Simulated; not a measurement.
# How long does CCSD(T) take for C5H8P2Si?

C5H8P2Si (SMILES Cc1cpcpc1[SiH3]) has 16 atoms, and is taken here as neutral and with spin multiplicity 1. A run at the CCSD(T)/def2-SVP level (164 basis functions) took 45 s, on 4 threads of an Arm Neoverse V1. Every run below took under a minute.

Neighbour distances include: C–P 1.73 to 1.75 Å, Si–C 1.90 Å, C–C 1.40 to 1.52 Å, Si–H 1.49 Å. Single points, run with an electronic-structure code. Each one ran with 4 threads of an Arm Neoverse V1.

| Method | Basis | Energy (hartree) | Correlation energy (hartree) | Wall time | Notes |
| --- | --- | --- | --- | --- | --- |
| MP2 | def2-TZVPP (393 functions) | −1165.70039 | −1.23244 | 19 s | 20 frozen orbitals |
| CCSD(T) | def2-SVP (164 functions) | −1165.03762 | −1.11913 | 45 s | 20 frozen orbitals |

No cost ratio is given, since the runs differ in settings.

Another geometry was used too. Neighbour distances include: C–P 1.73 to 1.75 Å, Si–C 1.90 Å, C–C 1.39 to 1.50 Å, Si–H 1.46 to 1.47 Å. Single point, run with an electronic-structure code. Settings: def2-SVP (164 functions); no search from other starts. r²SCAN-D4 took 2.8 s on 4 threads of an Arm Neoverse V1. Result: energy −1166.88206 hartree.

The CCSD(T)/def2-SVP run was launched with `dft run input.yaml --threads 4 --pin off --max-ram 7830MiB --events-out events.jsonl --progress --plain --runs-dir runs`.

Each time is the wall time of a single run on a shared host, where other jobs can slow it. The program was a development build of December 2026, and later builds may differ in speed. Unless noted, its times include a search for a lower state from other starts. The results hold for the settings shown, and need not be converged.
